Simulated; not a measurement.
How long does CCSD(T) take for C4H2BrN3?

C4H2BrN3 (SMILES N#Cc1cn[nH]c1Br) has 10 atoms, and is taken here as neutral and with spin multiplicity 1. A run at the CCSD(T)/def2-SVP level (140 basis functions) took 67 s, on 2 threads of an Arm Neoverse V2. Every run below took under five minutes.

Neighbour distances include: C–Br 1.85 Å, N–N 1.33 Å, C–N 1.16 to 1.35 Å, C–C 1.39 to 1.42 Å. Single points, computed with an electronic-structure code. Each run used 2 threads of an Arm Neoverse V2.

Method   Basis                       Energy (hartree)  Correlation energy (hartree)  Wall time  Notes
MP2      def2-TZVPP (293 functions)  −2889.94752       −1.47780                      20 s       16 frozen orbitals
CCSD(T)  def2-SVP (140 functions)    −2889.07649       −1.28413                      67 s       16 frozen orbitals

No cost ratio is given, since the runs differ in settings.

Another geometry was used too. Neighbour distances include: C–Br 1.87 Å, N–N 1.33 Å, C–N 1.15 to 1.35 Å, C–C 1.39 to 1.42 Å. Single point, computed with an electronic-structure code. Settings: def2-SVP (140 functions); no search from other starts. r²SCAN-D4 took 3.6 s on 2 threads of an Arm Neoverse V2. Result: energy −2891.26798 hartree, HOMO–LUMO gap 5.07 eV.

The CCSD(T)/def2-SVP run was launched with:
    dft run input.yaml --threads 2 --pin off --max-ram 5220MiB --events-out events.jsonl --progress --plain --runs-dir runs

Each time is the wall time of a single run on a shared host, where other jobs can slow it. The times of the program are those of a development build of December 2026. Unless noted, its times include a search for a lower state from other starts. Results belong to these settings; their convergence is not shown here.
